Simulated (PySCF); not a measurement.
# C6H4BF3 at 2 levels of theory: results, times and hardware

C6H4BF3 (SMILES FB(F)c1ccc(F)cc1) has 14 atoms, and is taken here as neutral and with spin multiplicity 1. An NMR calculation at the PBE0/pcSseg-1 level (190 basis functions) finished in 29 s in PySCF, on 1 thread of an Arm Neoverse V1. Every run below took under a minute.

Neighbour distances include: C–F 1.34 Å, B–F 1.32 Å, C–C 1.38 to 1.40 Å, B–C 1.55 Å. NMR calculations, run with PySCF 2.14.0 (with in-house routines). Settings: density fitting. Each one ran with 1 thread of an Arm Neoverse V1.

| Method | Basis | Mean C shielding (ppm) | Mean H shielding (ppm) | HOMO–LUMO gap (eV) | Wall time | Notes |
| --- | --- | --- | --- | --- | --- | --- |
| BHandHLYP | STO-3G (54 functions) | 121.9 | 25.58 | 8.88 | 15 s | also fields on a grid |
| PBE0 | pcSseg-1 (190 functions) | 47.3 | 23.84 | 6.29 | 29 s | also field gradients |

No ratio is drawn from the two times, since the runs differ in settings.

Each time is the wall time of a single run on a shared host, where other jobs can slow it. The results hold for the settings shown, and need not be converged.
